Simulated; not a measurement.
# Ti16GeSi30: results and run times by method

The system is a supercell of composition Ti16GeSi30. A run at the r²SCAN level (47 atoms, 2×2×2 k mesh) took 28 s, on 8 threads of an Intel Xeon Platinum 8259CL (Cascade Lake). Every run below took under a minute.

Cell: 47 atoms, edges of 9.568, 9.568 and 9.814 Å, angles of 104.3°, 104.3° and 119.7°, 14.48 Å³ per atom. Single points with forces, run with an electronic-structure code. Settings: a 2×2×2 k mesh; no spin polarisation. Hardware for each run: 8 threads of an Intel Xeon Platinum 8259CL (Cascade Lake).

| Method | Basis | Gap (eV) | Largest force (eV/Å) | Wall time |
| --- | --- | --- | --- | --- |
| LDA | PAW (an earlier set), 420 eV | none | 0.124 | 11 s |
| PBEsol | PAW (an earlier set), 420 eV | none | 0.050 | 11 s |
| r²SCAN | PAW (an earlier set), 500 eV | none | 0.094 | 28 s |

No ratio to LDA is drawn for r²SCAN, since the runs differ in settings.

The r²SCAN run was launched with `dft run input.yaml --threads 8 --pin off --max-ram 18841MiB --backend cpu --events-out ev --progress --plain --runs-dir out`.

Each time is the wall time of a single run on a shared host, where other jobs can slow it. The times of the program are those of a development build of December 2026. Results belong to these settings; their convergence is not shown here.
